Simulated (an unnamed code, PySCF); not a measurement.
C5H9BSSi at 4 levels of theory: results, times and hardware

C5H9BSSi (SMILES BCc1cc([SiH3])cs1) has 17 atoms, and is taken here as neutral and with spin multiplicity 1. A run at the CCSD(T)/def2-SVP level (165 basis functions) took 16 s in the unnamed code, on 4 threads of an AMD EPYC 9R45 (Zen 5).

Neighbour distances include: C–S 1.73 to 1.75 Å, Si–C 1.88 Å, C–C 1.38 to 1.51 Å, B–C 1.57 Å. Single points, run with the unnamed code. Each one ran with 4 threads of an AMD EPYC 9R45 (Zen 5).

Method   Basis                       Energy (hartree)  Correlation energy (hartree)  Wall time  Notes
MP2      def2-TZVPP (396 functions)  −907.00213        −1.21369                      6.9 s      16 frozen orbitals
CCSD(T)  def2-SVP (165 functions)    −906.41161        −1.10275                      16 s       16 frozen orbitals

No ratio is drawn from the two times, since the runs differ in settings.

Another geometry was used too. Neighbour distances include: C–S 1.72 to 1.74 Å, Si–C 1.88 Å, C–C 1.36 to 1.50 Å, B–C 1.57 Å. NMR calculation with field gradients and fields on a grid, computed with PySCF 2.14.0 (with in-house routines). Settings: pcSseg-1 (195 functions); density fitting; PBE0. Result: mean C shielding 67.8 ppm, mean H shielding 26.70 ppm, HOMO–LUMO gap 5.48 eV.

Neighbour distances include: C–S 1.72 to 1.74 Å, Si–C 1.88 Å, C–C 1.36 to 1.50 Å, B–C 1.57 Å. Single point, computed with the unnamed code. Settings: def2-SVP (165 functions); no search from other starts. r²SCAN-D4 took 0.90 s on 4 threads of an AMD EPYC 9R45 (Zen 5). Result: energy −907.88242 hartree.

The CCSD(T)/def2-SVP run was launched with:
    dft run input.yaml --threads 4 --pin off --max-ram 7830MiB --events-out events.jsonl --progress --plain --runs-dir runs

Times are wall-clock times, each measured once on a shared host, where other jobs can slow it. The unnamed code was a development build of December 2026, and later builds may differ in speed. Unless noted, its times include a search for a lower state from other starts. Results belong to these settings; their convergence is not shown here.
